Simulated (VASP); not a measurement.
Zn2Cl at 2 levels of theory: results, times and hardware

The system is a crystal of composition Zn2Cl. A run at the r²SCAN level (6 atoms, 10×10×10 k mesh) took 2.4 h in VASP, with 1 MPI rank on an Intel Xeon.

Cell: 6 atoms, space group I4_1/amd, edges of 9.754 Å, angles of 155.7°, 155.7° and 34.6°, 26.15 Å³ per atom. Single points with forces, stress and fields on a grid, computed with VASP 6.6.1. Settings: a 10×10×10 k mesh; no spin polarisation.

Method  Basis                 Gap (eV)  Pressure (GPa)  Largest force (eV/Å)  Wall time  Hardware
PBE     PAW (Cl, Zn), 500 eV  none      0.0             0.001                 42 min     1 MPI rank, AMD EPYC (Zen 5)
r²SCAN  PAW (Cl, Zn), 550 eV  none      −1.9            0.072                 2.4 h      1 MPI rank, Intel Xeon

No cost ratio is given, since the runs differ in hardware and settings. The time of r²SCAN includes a first step with PBE, which took 38 min.

Each step of the r²SCAN run was launched with:
    mpirun -np 1 vasp_std > vasp.out

Each time is the wall time of a single run on a shared host, where other jobs can slow it. Results belong to these settings; their convergence is not shown here.
